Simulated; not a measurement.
SiPH5O: results and run times by method

SiPH5O has 8 atoms, and is taken here as neutral and with spin multiplicity 1. A run at the r²SCAN-D4/def2-SVP level (75 basis functions) took 1.9 s, on 1 thread of an Arm Neoverse V1.

Neighbour distances: Si–P 2.27 Å, Si–O 1.62 Å, P–H 1.38 Å, O–H 0.96 Å. No bond of normal length joins SiPH3O, H and H, which come within 0.79 Å. Single points, computed with an electronic-structure code. Hardware for each run: 1 thread of an Arm Neoverse V1.

Method     Basis                    Energy (hartree)  Wall time  Notes
r²SCAN-D4  def2-SVP (75 functions)  −708.67664        1.9 s      no search from other starts
HF         STO-3G (28 functions)    −699.17376        0.14 s

No cost ratio is given, since the runs differ in settings.

The r²SCAN-D4/def2-SVP run was launched with:
    dft run input.yaml --threads 1 --pin off --max-ram 2610MiB --events-out events.jsonl --progress --plain --runs-dir runs

Times are wall-clock times, each measured once on a shared host, where other jobs can slow it. The program was a development build of December 2026, and later builds may differ in speed. Unless noted, its times include a search for a lower state from other starts. The results hold for the settings shown, and need not be converged.
